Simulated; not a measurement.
# CH3FS2W: results and run times by method

CH3FS2W (SMILES [CH3][W]([F])(=[S])=[S]) has 8 atoms, and is taken here as neutral and with spin multiplicity 1. A run at the CCSD(T)/def2-TZVPP level (244 basis functions) took 3.5 min, on 4 threads of an Arm Neoverse V2. Every run below took under five minutes.

Neighbour distances: W–S 2.11 Å, W–F 1.85 Å, W–C 2.09 Å, C–H 1.09 to 1.10 Å. Single points, computed with an electronic-structure code. Settings: core potential. Hardware for each run: 4 threads of an Arm Neoverse V2.

| Method | Basis | Energy (hartree) | Correlation energy (hartree) | HOMO–LUMO gap (eV) | Dipole (D) | Wall time | Notes |
| --- | --- | --- | --- | --- | --- | --- | --- |
| LDA | def2-TZVPP (244 functions) | −999.66083 | – | 2.57 | – | 1.3 s |  |
| revPBE-D4 | def2-TZVPP (244 functions) | −1003.41107 | – | 2.65 | – | 2.2 s |  |
| B97M-V | def2-TZVPP (244 functions) | −1003.26160 | – | 3.03 | – | 9.5 s |  |
| r²SCAN-D4 | def2-TZVPP (244 functions) | −1003.42702 | – | 2.94 | 2.32 | 6.0 s | also forces |
| HSE06-D4 | def2-TZVPP (244 functions) | −1003.04474 | – | 3.72 | – | 3.6 s |  |
| PBE0-D4 | def2-TZVPP (244 functions) | −1003.06612 | – | 4.48 | – | 3.1 s |  |
| ωB97X-V | def2-TZVPP (244 functions) | −1003.27247 | – | 8.71 | – | 9.0 s |  |
| PBE-QIDH | def2-TZVPP (244 functions) | −1002.77379 | – | – | – | 6.0 s | 12 frozen orbitals |
| MP2 | def2-QZVPP (425 functions) | −1002.16408 | −1.41886 | – | – | 19 s | 12 frozen orbitals |
| RPA@PBE | def2-TZVPP (244 functions) | −1002.54454 | −1.91273 | – | – | 5.5 s | 12 frozen orbitals |
| CCSD(T) | def2-TZVPP (244 functions) | −1002.05561 | −1.34030 | – | – | 3.5 min | 12 frozen orbitals |

With matching settings and hardware, PBE-QIDH/def2-TZVPP took about 4.6 times as long as LDA/def2-TZVPP, RPA@PBE/def2-TZVPP about 4.2 times and CCSD(T)/def2-TZVPP about 160 times. No ratio to LDA/def2-TZVPP is drawn for r²SCAN-D4/def2-TZVPP or MP2/def2-QZVPP, since the runs differ in settings.

The CCSD(T)/def2-TZVPP run was launched with `dft run in.yaml --threads 4 --pin off --events-out ev --progress --plain --max-ram 10444MiB`.

Times are wall-clock times, each measured once on a shared host, where other jobs can slow it. The program was a development build of December 2026, and later builds may differ in speed. Unless noted, its times include a search for a lower state from other starts. The results hold for the settings shown, and need not be converged.
